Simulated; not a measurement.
# Ca2Mn3O8: results and run times by method

The system is a crystal of composition Ca2Mn3O8. A run at the r²SCAN+U level (13 atoms, 4×4×5 k mesh) took 24 s, on 4 threads of an Intel Xeon Platinum 8375C (Ice Lake). Every run below took under a minute.

Cell: 13 atoms, space group C2/m, edges of 6.236, 6.236 and 4.942 Å, angles of 107.3°, 107.3° and 56°, 11.53 Å³ per atom. Single points with forces and stress, computed with an electronic-structure code. Settings: no spin polarisation.

| Method | Basis | k mesh | Gap (eV) | Pressure (GPa) | Largest force (eV/Å) | Wall time | Hardware | Notes |
| --- | --- | --- | --- | --- | --- | --- | --- | --- |
| PBE+U | PAW, 420 eV | 3×3×3 | none | 3.9 | 0.503 | 7.3 s | 4 threads, Arm Neoverse V2 | U = 6.8 eV on Mn |
| r²SCAN+U | PAW (an earlier set), 500 eV | 4×4×5 | none | −4.5 | 1.266 | 24 s | 4 threads, Intel Xeon Platinum 8375C (Ice Lake) | U = 2.7 eV on Mn; also fields on a grid |

No ratio is drawn from the two times, since the runs differ in hardware and settings. The forces show that the atoms are well away from equilibrium.

The r²SCAN+U run was launched with `dft run input.yaml --threads 4 --pin off --max-ram 10240MiB --backend cpu --events-out ev --progress --plain --runs-dir out`.

Each time is the wall time of a single run on a host shared with other jobs, which makes it rough. The times of the program are those of a development build of December 2026. The 3×3×3 mesh is coarse, and a denser one would cost more. The results hold for the settings shown, and need not be converged.
